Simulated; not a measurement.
C5H11Na: results and run times by method

C5H11Na (SMILES CCC(C)[CH2][Na]) has 17 atoms, and is taken here as neutral and with spin multiplicity 1. A run at the CCSD(T)/def2-SVP level (140 basis functions) needed 46 s, on 2 threads of an Arm Neoverse V2. Every run below took under a minute.

Neighbour distances: Na–C 2.34 Å, C–C 1.52 to 1.53 Å, C–H 1.10 to 1.12 Å. Single points, computed with an electronic-structure code. Hardware for each run: 2 threads of an Arm Neoverse V2.

Method   Basis                       Energy (hartree)  Correlation energy (hartree)  HOMO–LUMO gap (eV)  Dipole (D)  Wall time  Notes
PBE0     def2-SVPD (206 functions)   −358.87688        –                             3.13                5.27        8.7 s      also forces
MP2      def2-TZVPP (341 functions)  −358.69307        −1.07655                      –                   –           13 s       6 frozen orbitals
CCSD(T)  def2-SVP (140 functions)    −358.19052        −0.84293                      –                   –           46 s       6 frozen orbitals

No ratio to PBE0/def2-SVPD is drawn for MP2/def2-TZVPP or CCSD(T)/def2-SVP, since the runs differ in settings.

Another geometry was used too. Neighbour distances: Na–C 2.32 Å, C–C 1.52 to 1.53 Å, C–H 1.09 to 1.11 Å. Single point, computed with an electronic-structure code. Settings: def2-SVP (140 functions); no search from other starts. r²SCAN-D4 took 3.6 s on 2 threads of an Arm Neoverse V2. Result: energy −359.04985 hartree.

The CCSD(T)/def2-SVP run was launched with:
    dft run input.yaml --threads 2 --pin off --max-ram 4350MiB --events-out events.jsonl --progress --plain --runs-dir runs

Each time is the wall time of a single run on a host shared with other jobs, which makes it rough. The times of the program are those of a development build of December 2026. Unless noted, its times include a search for a lower state from other starts. Results belong to these settings; their convergence is not shown here.
